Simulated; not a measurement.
What PBE and CCSD(T) cost for WH4SO4

WH4SO4 has 10 atoms, and is taken here with a charge of +1 and with spin multiplicity 2. A run at the CCSD(T)/def2-TZVPP level (278 basis functions) took 49 s, on one NVIDIA H100 GPU and 2 threads of an AMD EPYC 7R13 (Zen 3).

Neighbour distances: W–S 2.12 Å, W–O 1.88 to 1.92 Å, O–H 0.96 Å. Single points, computed with an electronic-structure code. Settings: unrestricted; core potential. Each one ran with one NVIDIA H100 GPU and 2 threads of an AMD EPYC 7R13 (Zen 3).

Method     Basis                       Energy (hartree)  Correlation energy (hartree)  Wall time  Notes
PBE-D4     def2-TZVPP (278 functions)  −768.20586        –                             11 s
r²SCAN-D4  def2-TZVPP (278 functions)  −768.50107        –                             16 s
B3LYP-D4   def2-TZVPP (278 functions)  −768.66481        –                             8.6 s
PBE0-D4    def2-TZVPP (278 functions)  −768.14436        –                             7.5 s
ωB97M-V    def2-TZVPP (278 functions)  −768.39409        –                             18 s
B2PLYP     def2-TZVPP (278 functions)  −768.17915        –                             22 s       9 frozen orbitals
MP2        def2-QZVPP (499 functions)  −767.48685        −1.77008                      22 s       9 frozen orbitals
CCSD(T)    def2-TZVPP (278 functions)  −767.36884        −1.67858                      49 s       9 frozen orbitals

No ratio to PBE-D4/def2-TZVPP is drawn for the higher levels, because of different settings or searches for a lower state. A busy host probably lengthened the run of ωB97M-V/def2-TZVPP.

The CCSD(T)/def2-TZVPP run was launched with:
    dft run in.yaml --threads 2 --pin off --events-out ev --progress --plain --max-ram 32768MiB --backend cuda --devices 0, --max-vram 18GiB

Times are wall-clock times, each measured once on a host shared with other jobs, which makes it rough. Other jobs may have used the GPU too. The times of the program are those of a development build of December 2026. Unless noted, its times include a search for a lower state from other starts. Results belong to these settings; their convergence is not shown here.
